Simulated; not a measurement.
# PdSeO3: results and run times by method

The system is a crystal of composition PdSeO3. A run at the r²SCAN level (10 atoms, 6×6×6 k mesh) needed 38 s, on 2 threads of an Intel Xeon Platinum 8488C (Sapphire Rapids).

Cell: 10 atoms, space group C2/m, edges of 4.944, 4.944 and 7.047 Å, angles of 109.4°, 109.4° and 90.7°, 15.17 Å³ per atom. Single points with forces and stress, run with an electronic-structure code. Settings: no spin polarisation.

| Method | Basis | k mesh | Gap (eV) | Pressure (GPa) | Largest force (eV/Å) | Wall time | Hardware | Notes |
| --- | --- | --- | --- | --- | --- | --- | --- | --- |
| PBEsol | PAW, 420 eV | 4×4×4 | 0.65 | −0.6 | 0.438 | 17 s | 1 thread, Arm Neoverse V1 |  |
| r²SCAN | PAW, 500 eV | 6×6×6 | 0.96 | −0.5 | 0.277 | 38 s | 2 threads, Intel Xeon Platinum 8488C (Sapphire Rapids) | also populations |

No cost ratio is given, since the runs differ in hardware and settings.

The r²SCAN run was launched with `dft run input.yaml --threads 2 --pin off --max-ram 3584MiB --backend cpu --events-out ev --progress --plain --runs-dir out`.

Each time is the wall time of a single run on a shared host, where other jobs can slow it. The program was a development build of December 2026, and later builds may differ in speed. Gaps are read on the k mesh, which can miss the band edges. The results hold for the settings shown, and need not be converged.
